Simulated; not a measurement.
# The cost of calculations on C8H14Zr

C8H14Zr has 23 atoms, and is taken here as neutral and with spin multiplicity 1. A run at the RPA@PBE/def2-TZVP level (372 basis functions) needed 20 s, on 4 threads of an Arm Neoverse V2, building on an earlier run. Every run below took under a minute.

Neighbour distances: Zr–C 2.24 to 2.53 Å, C–C 1.42 to 1.43 Å, C–H 1.10 to 1.12 Å. Single points, computed with an electronic-structure code. Settings: def2-TZVP (372 functions); no search from other starts; core potential; started from an earlier run. Each run used 4 threads of an Arm Neoverse V2.
- PBE-D4: 6.0 s; energy −360.06300 hartree, HOMO–LUMO gap 4.04 eV
- r²SCAN-D4: 12 s; energy −360.30619 hartree, HOMO–LUMO gap 4.50 eV
- HF: 6.0 s; energy −357.73542 hartree, HOMO–LUMO gap 11.45 eV
- PBE0-D4: 9.5 s; energy −360.08235 hartree, HOMO–LUMO gap 6.18 eV
- MP2 (8 frozen orbitals): 12 s; energy −359.39875 hartree, correlation energy −1.66333 hartree
- RPA@PBE (8 frozen orbitals): 20 s; energy −360.28875 hartree, correlation energy −2.64828 hartree

No ratio to PBE-D4 is drawn for the higher levels, because of a start from an earlier run.

The RPA@PBE run was launched with `dft run in.yaml --threads 4 --pin off --events-out ev --progress --plain --max-ram 6963MiB`.

Times are wall-clock times, each measured once on a host shared with other jobs, which makes it rough. The program was a development build of December 2026, and later builds may differ in speed. Results belong to these settings; their convergence is not shown here.
